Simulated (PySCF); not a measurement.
# The cost of calculations on C6H11B

C6H11B has 18 atoms, and is taken here as neutral and with spin multiplicity 1. An NMR calculation at the PBE0/pcSseg-1 level (174 basis functions) took 25 s in PySCF, on 1 thread of an Arm Neoverse V2. Every run below took under a minute.

Neighbour distances: C–C 1.27 to 1.53 Å, B–C 1.71 to 1.79 Å, C–H 1.08 to 1.10 Å, B–H 1.21 Å. NMR calculations, run with PySCF 2.14.0 (with in-house routines). Settings: pcSseg-1 (174 functions); density fitting. Hardware for each run: 1 thread of an Arm Neoverse V2.

| Method | Mean C shielding (ppm) | Mean H shielding (ppm) | HOMO–LUMO gap (eV) | Wall time | Notes |
| --- | --- | --- | --- | --- | --- |
| PBE0 | 126.9 | 29.49 | 6.93 | 25 s | also field gradients and fields on a grid |
| WP04 | 114.3 | 29.90 | 5.96 | 20 s |  |

No ratio is drawn from the two times, since the runs differ in settings.

Each time is the wall time of a single run on a shared host, where other jobs can slow it. The results hold for the settings shown, and need not be converged.
